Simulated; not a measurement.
# The cost of calculations on CHBF

CHBF (SMILES C#[B-]F) has 4 atoms, and is taken here with a charge of −1 and with spin multiplicity 3, which need not be its ground state. A run at the PBE0/def2-TZVPD level (123 basis functions) finished in 3.9 s, on 2 threads of an Arm Neoverse V1. Every run below took under ten seconds.

Neighbour distances: B–F 1.35 Å, B–C 1.32 Å, C–H 1.07 Å. Single point, computed with an electronic-structure code. Settings: def2-TZVPD (123 functions); unrestricted. PBE0 took 3.9 s on 2 threads of an Arm Neoverse V1. Result: energy −163.17741 hartree.

Another geometry was used too. Neighbour distances: B–F 1.42 Å, B–C 1.31 Å, C–H 1.07 Å. Single point, run with an electronic-structure code. Settings: def2-SVPD (71 functions); unrestricted; no search from other starts. r²SCAN-D4 took 5.7 s on 2 threads of an Arm Neoverse V1. Result: energy −163.06492 hartree.

The PBE0/def2-TZVPD run was launched with `dft run input.yaml --threads 2 --pin off --max-ram 4350MiB --events-out events.jsonl --progress --plain --runs-dir runs`.

Times are wall-clock times, each measured once on a shared host, where other jobs can slow it. The program was a development build of December 2026, and later builds may differ in speed. Unless noted, its times include a search for a lower state from other starts. The results hold for the settings shown, and need not be converged.
